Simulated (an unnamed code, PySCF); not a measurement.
# GaH3F at 11 levels of theory: results, times and hardware

GaH3F (SMILES [F][GaH3-]) has 5 atoms, and is taken here with a charge of −1 and with spin multiplicity 3, which need not be its ground state.

Neighbour distances: Ga–F 1.78 Å, Ga–H 1.55 Å. Single points, computed with PySCF 2.14.0. Settings: STO-6G (26 functions); unrestricted. Each run used 1 thread of an Arm Neoverse V2.

| Method | Energy (hartree) | Correlation energy (hartree) | Wall time | Notes |
| --- | --- | --- | --- | --- |
| r²SCAN | −2014.99658 | – | 20 s |  |
| B3LYP | −2014.92159 | – | 16 s |  |
| M06-2X | −2014.79737 | – | 41 s |  |
| PBE0 | −2014.62436 | – | 17 s |  |
| B2PLYP | −2014.43888 | – | 44 s | 10 frozen orbitals |
| MP2 | −2013.19740 | −0.04351 | 1.4 s | 10 frozen orbitals |
| CISD | −2013.21792 | −0.06403 | 1.4 s | 10 frozen orbitals |

At the same numerical settings on the same kind of machine, PBE0 took about 0.88 times as long as r²SCAN, and B2PLYP about 2.2 times. A ratio under one can come from fewer iterations or a quieter host. No ratio to r²SCAN is drawn for MP2 or CISD, because of a very short run. The highest filled level lies above zero in at least one run, where the extra charge is then held only by the finite basis.

Another geometry was used too. Neighbour distances: Ga–F 1.85 Å, Ga–H 1.61 Å. Single points, run with the unnamed code. Settings: def2-TZVPD (121 functions); unrestricted; no search from other starts. Hardware for each run: 4 threads of an Arm Neoverse V2.

| Method | Energy (hartree) | Notes |
| --- | --- | --- |
| PBE-D4 | −2026.03404 | started from an earlier run |
| r²SCAN-D4 | −2026.36533 | started from an earlier run |
| PBE0-D4 | −2026.05908 |  |

No ratio to PBE-D4 is drawn for r²SCAN-D4 or PBE0-D4, because of different settings or a start from an earlier run. The highest filled level lies above zero in at least one run, where the extra charge is then held only by the finite basis.

Another geometry was used too. Neighbour distances: Ga–F 2.05 Å, Ga–H 1.55 to 1.73 Å. The geometry need not be a minimum. Single point, computed with the unnamed code. Settings: cc-pVTZ-DK (115 functions); unrestricted; no search from other starts; CCSD(T) (10 frozen orbitals). Result: energy −2043.82924 hartree, correlation energy −0.48621 hartree.

The CCSD(T)/cc-pVTZ-DK run was launched with `dft run in.yaml --threads 4 --pin off --events-out ev --progress --plain --max-ram 3916MiB`.

Each time is the wall time of a single run on a host shared with other jobs, which makes it rough. The unnamed code was a development build of December 2026. Results belong to these settings; their convergence is not shown here.
